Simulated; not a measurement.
Si2H2OBr2 at 2 levels of theory: results, times and hardware

Si2H2OBr2 has 7 atoms, and is taken here as neutral and with spin multiplicity 1. A run at the r²SCAN-D4/def2-SVP level (124 basis functions) needed 4.5 s, on 2 threads of an Intel Xeon Platinum 8259CL (Cascade Lake). Every run below took under ten seconds.

Neighbour distances: Si–Br 2.27 Å, Si–O 1.62 Å. No bond of normal length joins Si2OBr2, H and H, which come within 0.79 Å. Single points, run with an electronic-structure code. Each one ran with 2 threads of an Intel Xeon Platinum 8259CL (Cascade Lake).

Method     Basis                     Energy (hartree)  HOMO–LUMO gap (eV)  Wall time  Notes
r²SCAN-D4  def2-SVP (124 functions)  −5802.83582       3.04                4.5 s      no search from other starts
HF         STO-3G (61 functions)     −5735.60771       –                   0.89 s

No ratio is drawn from the two times, since the runs differ in settings.

The r²SCAN-D4/def2-SVP run was launched with:
    dft run input.yaml --threads 2 --pin off --max-ram 4350MiB --events-out events.jsonl --progress --plain --runs-dir runs

Each time is the wall time of a single run on a host shared with other jobs, which makes it rough. The program was a development build of December 2026, and later builds may differ in speed. Unless noted, its times include a search for a lower state from other starts. The results hold for the settings shown, and need not be converged.
